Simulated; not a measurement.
# CaLaHg2: results and run times by method

The system is a crystal of composition CaLaHg2. A relaxation of cell and atoms at the r²SCAN level (4 atoms, 10×10×10 k mesh) finished in 83 s, on 1 thread of an Arm Neoverse V1. Every run below took under five minutes.

Starting cell: 4 atoms, space group Fm-3m, edges of 5.422 Å, angles of 60°, 28.18 Å³ per atom. Relaxations of cell and atoms, run with an electronic-structure code. Settings: a 10×10×10 k mesh; no spin polarisation.

| Method | Basis | Relaxed volume (Å³/atom) | Gap (eV) | Wall time | Hardware |
| --- | --- | --- | --- | --- | --- |
| PBE | PAW, 420 eV | 28.72 | none | 23 s | 1 thread, Intel Xeon 6975P-C (Granite Rapids) |
| r²SCAN | PAW, 500 eV | 28.06 | none | 83 s | 1 thread, Arm Neoverse V1 |

No ratio is drawn from the two times, since the runs differ in hardware and settings.

The r²SCAN run was launched with `dft run input.yaml --threads 1 --pin off --max-ram 2560MiB --backend cpu --events-out ev --progress --plain --runs-dir out`.

Each time is the wall time of a single run on a shared host, where other jobs can slow it. The program was a development build of December 2026, and later builds may differ in speed. Results belong to these settings; their convergence is not shown here.
